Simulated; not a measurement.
# Timings for MnSi96C95: PBEsol and HSE06

The system is a supercell of composition MnSi96C95 with a charge of +1 per cell. A run at the HSE06 level (192 atoms, 1×1×1 shifted k mesh) finished in 2.3 min, on one NVIDIA GB300 GPU and 8 threads of an Arm Neoverse V2.

Cell: 192 atoms, edges of 12.312, 15.994 and 10.076 Å, angles of 90°, 10.33 Å³ per atom. Single point with forces, populations and analysis of states, computed with an electronic-structure code. Settings: plane waves to 420 eV with PAW; a 1×1×1 shifted k mesh; no spin polarisation; symmetry off. HSE06 took 2.3 min on one NVIDIA GB300 GPU and 8 threads of an Arm Neoverse V2. Result: gap 2.59 eV, largest force 0.405 eV/Å.

Starting cell: 192 atoms, edges of 12.312, 15.994 and 10.076 Å, angles of 90°, 10.33 Å³ per atom. Its atoms' positions may differ from those above. Relaxation of the atoms, computed with an electronic-structure code. Further output: populations. Settings: plane waves to 420 eV with PAW; a 1×1×1 shifted k mesh; spin-polarised; symmetry off. PBEsol took 41 s on one NVIDIA GB200 GPU and 8 threads of an Arm Neoverse V2. Result: gap 0.64 eV, net moment 2.00 μB.

The HSE06 run was launched with `dft run in.yaml --threads 8 --pin off --max-ram 118750MiB --runs-dir r --events-out ev --progress --plain --backend cuda --devices 0,`.

Times are wall-clock times, each measured once on a host shared with other jobs, which makes it rough. Other jobs may have used the GPU too. The times of the program are those of a development build of December 2026. With spin, its times can include a search for a lower state. Gaps lie between the cell's highest filled and lowest empty level on the k mesh. Results belong to these settings; their convergence is not shown here.
